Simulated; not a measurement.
# AlSiNH2F2 at 2 levels of theory: results, times and hardware

AlSiNH2F2 has 7 atoms, and is taken here as neutral and with spin multiplicity 1. A run at the r²SCAN-D4/def2-SVP level (88 basis functions) finished in 5.4 s, on 1 thread of an Intel Xeon at 2.5 GHz (Skylake/Cascade Lake).

Neighbour distances include: Al–Si 2.79 Å, Al–F 1.66 to 1.69 Å, Si–N 1.63 Å, Al–N 2.02 Å. Single points, computed with an electronic-structure code. Hardware for each run: 1 thread of an Intel Xeon at 2.5 GHz (Skylake/Cascade Lake).
- r²SCAN-D4 (def2-SVP, 88 functions; no search from other starts): 5.4 s; energy −787.17308 hartree
- HF (STO-3G, 35 functions): 1.3 s; energy −775.65213 hartree

No ratio is drawn from the two times, since the runs differ in settings.

The r²SCAN-D4/def2-SVP run was launched with `dft run input.yaml --threads 1 --pin off --max-ram 2610MiB --events-out events.jsonl --progress --plain --runs-dir runs`.

Each time is the wall time of a single run on a shared host, where other jobs can slow it. The times of the program are those of a development build of December 2026. Unless noted, its times include a search for a lower state from other starts. The results hold for the settings shown, and need not be converged.
